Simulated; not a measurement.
What HF and r²SCAN cost for SnSiH3OF3

SnSiH3OF3 (SMILES [OH][SnH2][Si](F)(F)F) has 9 atoms, and is taken here as neutral and with spin multiplicity 1. A run at the r²SCAN-D4/def2-SVP level (115 basis functions) took 2.5 s, on 2 threads of an Arm Neoverse V2.

Neighbour distances include: Sn–Si 2.51 Å, Sn–O 1.93 Å, Si–F 1.58 Å, Sn–H 1.66 to 1.68 Å. Single points, run with an electronic-structure code. Each one ran with 2 threads of an Arm Neoverse V2.

Method     Basis                     Energy (hartree)  HOMO–LUMO gap (eV)  Wall time  Notes
r²SCAN-D4  def2-SVP (115 functions)  −880.02581        5.42                2.5 s      no search from other starts; core potential
HF         STO-3G (59 functions)     −6618.69636       –                   0.63 s

No cost ratio is given, since the runs differ in settings.

The r²SCAN-D4/def2-SVP run was launched with:
    dft run input.yaml --threads 2 --pin off --max-ram 5220MiB --events-out events.jsonl --progress --plain --runs-dir runs

Times are wall-clock times, each measured once on a shared host, where other jobs can slow it. The program was a development build of December 2026, and later builds may differ in speed. Unless noted, its times include a search for a lower state from other starts. The results hold for the settings shown, and need not be converged.
